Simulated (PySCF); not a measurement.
# Timings for EuN4H8: PBE, PBE0 and more

EuN4H8 has 13 atoms, and is taken here with a charge of −1 and with spin multiplicity 1. A run at the PBE0 level (129 basis functions) finished in 14 s in PySCF, on 2 threads of an Arm Neoverse N1, building on an earlier run. Every run below took under a minute.

Neighbour distances: Eu–N 2.31 Å, N–H 1.02 Å. Single points with forces, run with PySCF 2.14.0. Settings: Eu lcecp-1-SVP with ECP52, N def2-SVP, H def2-SVP (129 functions); density fitting; 6 f electrons in the core, outside the multiplicity; started from an earlier run. Each run used 2 threads of an Arm Neoverse N1.
- PBE: 15 s; energy −258.84616 hartree, HOMO–LUMO gap 3.00 eV
- TPSS: 24 s; energy −259.13855 hartree, HOMO–LUMO gap 3.26 eV
- HF: 7.0 s; energy −257.27044 hartree, HOMO–LUMO gap 10.18 eV
- PBE0: 14 s; energy −258.83841 hartree, HOMO–LUMO gap 4.96 eV

No ratio to PBE is drawn for TPSS or PBE0, because of a start from an earlier run. The highest filled level lies above zero in at least one run, where the extra charge is then held only by the finite basis.

The PBE0 run was launched with `OMP_NUM_THREADS=2 python run.py`.

Each time is the wall time of a single run on a host shared with other jobs, which makes it rough. The results hold for the settings shown, and need not be converged.
